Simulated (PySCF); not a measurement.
# Timings for C7H8BN: CAM-B3LYP and PBE0

C7H8BN (SMILES [BH3-][n+]1ccccc1C#C) has 17 atoms, and is taken here as neutral and with spin multiplicity 1. An NMR calculation at the PBE0/pcSseg-1 level (193 basis functions) finished in 29 s in PySCF, on 1 thread of an Arm Neoverse V2. Every run below took under a minute.

Neighbour distances include: C–N 1.33 to 1.34 Å, B–N 1.56 Å, C–C 1.20 to 1.41 Å, C–H 1.05 to 1.08 Å. NMR calculations, computed with PySCF 2.14.0 (with in-house routines). Settings: density fitting. Hardware for each run: 1 thread of an Arm Neoverse V2.

| Method | Basis | Mean C shielding (ppm) | Mean H shielding (ppm) | HOMO–LUMO gap (eV) | Wall time | Notes |
| --- | --- | --- | --- | --- | --- | --- |
| CAM-B3LYP | def2-SVP (166 functions) | 73.0 | 26.36 | 7.30 | 34 s | also fields on a grid |
| PBE0 | pcSseg-1 (193 functions) | 58.2 | 26.04 | 4.94 | 29 s | also field gradients and a triplet excitation |

No ratio is drawn from the two times, since the runs differ in settings.

Times are wall-clock times, each measured once on a shared host, where other jobs can slow it. The results hold for the settings shown, and need not be converged.
